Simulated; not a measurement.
# How long does r²SCAN take for NS2F?

NS2F (SMILES FS1=NS1) has 4 atoms, and is taken here as neutral and with spin multiplicity 1. A run at the r²SCAN-D4/def2-SVP level (64 basis functions) finished in 0.71 s, on 2 threads of an Intel Xeon at 2.7 GHz. Every run below took under ten seconds.

Neighbour distances: S–S 2.02 Å, S–F 1.72 Å, N–S 1.53 to 1.80 Å. Single points, computed with an electronic-structure code. Each one ran with 2 threads of an Intel Xeon at 2.7 GHz.

| Method | Basis | Energy (hartree) | Wall time | Notes |
| --- | --- | --- | --- | --- |
| r²SCAN-D4 | def2-SVP (64 functions) | −950.34707 | 0.71 s | no search from other starts |
| HF | STO-3G (28 functions) | −937.88985 | 0.14 s |  |

No cost ratio is given, since the runs differ in settings.

The r²SCAN-D4/def2-SVP run was launched with `dft run input.yaml --threads 2 --pin off --max-ram 4350MiB --events-out events.jsonl --progress --plain --runs-dir runs`.

Times are wall-clock times, each measured once on a shared host, where other jobs can slow it. The times of the program are those of a development build of December 2026. Unless noted, its times include a search for a lower state from other starts. Results belong to these settings; their convergence is not shown here.
